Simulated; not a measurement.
Cd16Si16P32O: results and run times by method

The system is a supercell of composition Cd16Si16P32O. A run at the HSE06 level (65 atoms, 1×1×1 shifted k mesh) needed 22 s, on one NVIDIA GB200 GPU and 8 threads of an Arm Neoverse V2.

Cell: 65 atoms, edges of 11.289, 11.289 and 10.501 Å, angles of 90°, 20.59 Å³ per atom. Single point with forces, populations and analysis of states, run with an electronic-structure code. Settings: plane waves to 420 eV with PAW; a 1×1×1 shifted k mesh; no spin polarisation; symmetry off. HSE06 took 22 s on one NVIDIA GB200 GPU and 8 threads of an Arm Neoverse V2. Result: gap 0.38 eV, largest force 0.594 eV/Å.

At one k point in this cell, the results of HSE06 may be off. The forces show that the atoms are well away from equilibrium.

Starting cell: 65 atoms, edges of 11.289, 11.289 and 10.501 Å, angles of 90°, 20.59 Å³ per atom. Its atoms' positions may differ from those above. Relaxation of the atoms, computed with an electronic-structure code. Further output: populations. Settings: plane waves to 420 eV with PAW; a 1×1×1 shifted k mesh; no spin polarisation; symmetry off. PBEsol took 7.6 s on one NVIDIA GB200 GPU and 8 threads of an Arm Neoverse V2. Result: gap 0.18 eV.

The HSE06 run was launched with:
    dft run in.yaml --threads 8 --pin off --max-ram 118750MiB --runs-dir r --events-out ev --progress --plain --backend cuda --devices 0, --max-vram 170GiB

Times are wall-clock times, each measured once on a shared host, where other jobs can slow it. Other jobs may have used the GPU too. The program was a development build of December 2026, and later builds may differ in speed. Gaps lie between the cell's highest filled and lowest empty level on the k mesh. Results belong to these settings; their convergence is not shown here.
